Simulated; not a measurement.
# What r²SCAN and CCSD(T) cost for AlGeSi2

AlGeSi2 (SMILES [Al]1[Si]2=[Ge]=[Si]12) has 4 atoms, and is taken here as neutral and with spin multiplicity 2. A run at the CCSD(T)/def2-SVP level (86 basis functions) needed 9.9 s, on 1 thread of an AMD EPYC 9R45 (Zen 5). Every run below took under a minute.

Neighbour distances: Ge–Si 2.33 Å, Si–Si 2.54 Å, Al–Si 2.44 Å. Single points, run with an electronic-structure code. Settings: unrestricted. Each one ran with 1 thread of an AMD EPYC 9R45 (Zen 5).
- PBE0 (def2-TZVPD, 183 functions; also forces): 12 s; energy −2897.78560 hartree, dipole 1.31 D
- MP2 (def2-TZVPP, 174 functions; 24 frozen orbitals): 47 s; energy −2895.61722 hartree, correlation energy −0.52062 hartree
- CCSD(T) (def2-SVP, 86 functions; 24 frozen orbitals): 9.9 s; energy −2895.03699 hartree, correlation energy −0.48860 hartree

No ratio to PBE0/def2-TZVPD is drawn for MP2/def2-TZVPP or CCSD(T)/def2-SVP, since the runs differ in settings.

Another geometry was used too. Neighbour distances: Ge–Si 2.34 Å, Si–Si 2.57 Å, Al–Si 2.46 Å. Single point, run with an electronic-structure code. Settings: def2-SVP (86 functions); unrestricted; no search from other starts. r²SCAN-D4 took 2.5 s on 1 thread of an AMD EPYC 9R45 (Zen 5). Result: energy −2897.77628 hartree.

The CCSD(T)/def2-SVP run was launched with `dft run input.yaml --threads 1 --pin off --max-ram 2610MiB --events-out events.jsonl --progress --plain --runs-dir runs`.

Each time is the wall time of a single run on a host shared with other jobs, which makes it rough. The times of the program are those of a development build of December 2026. Unless noted, its times include a search for a lower state from other starts. Results belong to these settings; their convergence is not shown here.
